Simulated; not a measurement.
# C6H12: results and run times by method

C6H12 (SMILES CC(C)=C(C)C) has 18 atoms, and is taken here as neutral and with spin multiplicity 3, which need not be its ground state. A run at the B3LYP/6-31G* level (114 basis functions) took 10 s, on 1 thread of an AMD EPYC 9R45 (Zen 5).

Neighbour distances: C–C 1.34 to 1.50 Å, C–H 1.09 to 1.10 Å. Single points, run with an electronic-structure code. Settings: unrestricted. Each run used 1 thread of an AMD EPYC 9R45 (Zen 5).
- HF (3-21G, 78 functions): 1.2 s; energy −232.75823 hartree
- B3LYP (6-31G*, 114 functions): 10 s; energy −235.70535 hartree

No ratio is drawn from the two times, since the runs differ in settings.

The B3LYP/6-31G* run was launched with `dft run in.yaml --threads 1 --pin off --max-ram 3480MiB --events-out events.jsonl --progress --plain --runs-dir runs`.

Each time is the wall time of a single run on a host shared with other jobs, which makes it rough. The program was a development build of December 2026, and later builds may differ in speed. Unless noted, its times include a search for a lower state from other starts. Results belong to these settings; their convergence is not shown here.
